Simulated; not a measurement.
# C7H11ClO2Ti: results and run times by method

C7H11ClO2Ti (SMILES CC[C]12[CH]3[CH]4[CH]5[CH]1[Ti]4532([OH])([OH])[Cl]) has 22 atoms, and is taken here as neutral and with spin multiplicity 1. A run at the CCSD(T)/def2-TZVPP level (539 basis functions) finished in 3.6 min, on one NVIDIA H100 GPU and 4 threads of an AMD EPYC 7R13 (Zen 3).

Neighbour distances include: Ti–Cl 2.26 Å, Ti–O 1.79 to 1.83 Å, Ti–C 2.35 to 2.40 Å, C–C 1.40 to 1.52 Å. Single points, run with an electronic-structure code. Hardware for each run: one NVIDIA H100 GPU and 4 threads of an AMD EPYC 7R13 (Zen 3).

| Method | Basis | Energy (hartree) | Correlation energy (hartree) | HOMO–LUMO gap (eV) | Dipole (D) | Wall time | Notes |
| --- | --- | --- | --- | --- | --- | --- | --- |
| LDA | def2-TZVPP (539 functions) | −1726.78772 | – | 3.37 | – | 25 s |  |
| BLYP-D4 | def2-TZVPP (539 functions) | −1733.79964 | – | 3.38 | – | 24 s |  |
| B97M-V | def2-TZVPP (539 functions) | −1733.53279 | – | 3.80 | – | 26 s |  |
| r²SCAN-D4 | def2-TZVPP (539 functions) | −1733.61152 | – | 3.74 | 3.32 | 26 s | also forces |
| HSE06-D4 | def2-TZVPP (539 functions) | −1733.01625 | – | 4.80 | – | 34 s |  |
| PBE0-D4 | def2-TZVPP (539 functions) | −1733.05653 | – | 5.57 | – | 30 s |  |
| r²SCAN0-D4 | def2-TZVPP (539 functions) | −1733.51496 | – | 5.77 | – | 26 s |  |
| PBE-QIDH | def2-TZVPP (539 functions) | −1732.78765 | – | – | – | 18 s | 19 frozen orbitals |
| MP2 | def2-QZVPP (1006 functions) | −1731.98012 | −2.46660 | – | – | 48 s | 19 frozen orbitals |
| CCSD(T) | def2-TZVPP (539 functions) | −1731.91847 | −2.45046 | – | – | 3.6 min | 19 frozen orbitals |

No ratio to LDA/def2-TZVPP is drawn for the higher levels, because of different settings or a GPU on a shared host. A busy host probably lengthened these runs.

The CCSD(T)/def2-TZVPP run was launched with `dft run in.yaml --threads 4 --pin off --events-out ev --progress --plain --max-ram 66560MiB --backend cuda --devices 0, --max-vram 37GiB`.

Times are wall-clock times, each measured once on a shared host, where other jobs can slow it. Other jobs may have used the GPU too. The times of the program are those of a development build of December 2026. Unless noted, its times include a search for a lower state from other starts. The results hold for the settings shown, and need not be converged.
